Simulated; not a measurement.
GaSi2H5F at 2 levels of theory: results, times and hardware

GaSi2H5F has 9 atoms, and is taken here with a charge of +1 and with spin multiplicity 1. A run at the CCSD(T)/def2-SVP level (107 basis functions) finished in 8.1 s, on 2 threads of an Arm Neoverse V2. Every run below took under ten seconds.

Neighbour distances include: Ga–Si 2.44 Å, Ga–F 2.14 Å, Si–Si 2.36 Å, Si–F 1.74 Å. Single points, run with an electronic-structure code. Each run used 2 threads of an Arm Neoverse V2.

Method   Basis                       Energy (hartree)  Correlation energy (hartree)  Wall time  Notes
MP2      def2-TZVPP (233 functions)  −2604.03479       −0.69444                      6.0 s      20 frozen orbitals
CCSD(T)  def2-SVP (107 functions)    −2603.38399       −0.62535                      8.1 s      20 frozen orbitals

No cost ratio is given, since the runs differ in settings.

The CCSD(T)/def2-SVP run was launched with:
    dft run input.yaml --threads 2 --pin off --max-ram 4350MiB --events-out events.jsonl --progress --plain --runs-dir runs

Times are wall-clock times, each measured once on a host shared with other jobs, which makes it rough. The program was a development build of December 2026, and later builds may differ in speed. Unless noted, its times include a search for a lower state from other starts. The results hold for the settings shown, and need not be converged.
